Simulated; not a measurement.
# NbN: results and run times by method

NbN has 2 atoms, and is taken here with a charge of +1 and with spin multiplicity 2. A run at the CCSDT(Q)/def2-SVP level (45 basis functions) took 2.4 min, on 1 thread of an Intel Xeon at 2.5 GHz. Every run below took under five minutes.

Neighbour distances: Nb–N 1.64 Å. Single points, computed with an electronic-structure code. Settings: def2-SVP (45 functions); core potential. Each one ran with 1 thread of an Intel Xeon at 2.5 GHz.

| Method | Energy (hartree) | Correlation energy (hartree) | Wall time | Notes |
| --- | --- | --- | --- | --- |
| LDA | −110.74383 | – | 6.5 s | unrestricted |
| PBE | −111.27846 | – | 11 s | unrestricted |
| r²SCAN | −111.30998 | – | 24 s | unrestricted; also forces |
| HF | −110.45103 | – | 22 s | unrestricted |
| B3LYP | −111.32891 | – | 5.5 s | unrestricted |
| CAM-B3LYP | −111.23520 | – | 7.5 s | unrestricted |
| PBE0 | −111.23722 | – | 7.5 s | unrestricted; also forces |
| B2PLYP | −111.11151 | – | 15 s | 5 frozen orbitals; unrestricted |
| RPA@PBE | −110.83397 | −0.41691 | 18 s | 5 frozen orbitals; unrestricted |
| CCSD(T) | −110.73784 | −0.30435 | 59 s | 5 frozen orbitals; restricted open-shell; also forces |
| CCSDT(Q) | −110.74106 | −0.30756 | 2.4 min | 5 frozen orbitals; restricted open-shell |

No ratio to PBE is drawn for the higher levels, because of different settings or searches for a lower state. ⟨S²⟩ of the unrestricted determinant reaches 1.47, against 0.75 for a pure spin state. CCSDT(Q) lies 3.22 millihartree below CCSD(T). A busy host probably lengthened several of these runs.

The CCSDT(Q) run was launched with `dft run in.yaml --threads 1 --pin off --events-out ev --progress --plain --max-ram 2393MiB`.

Each time is the wall time of a single run on a shared host, where other jobs can slow it. The times of the program are those of a development build of December 2026. Unless noted, its times include a search for a lower state from other starts. The results hold for the settings shown, and need not be converged.
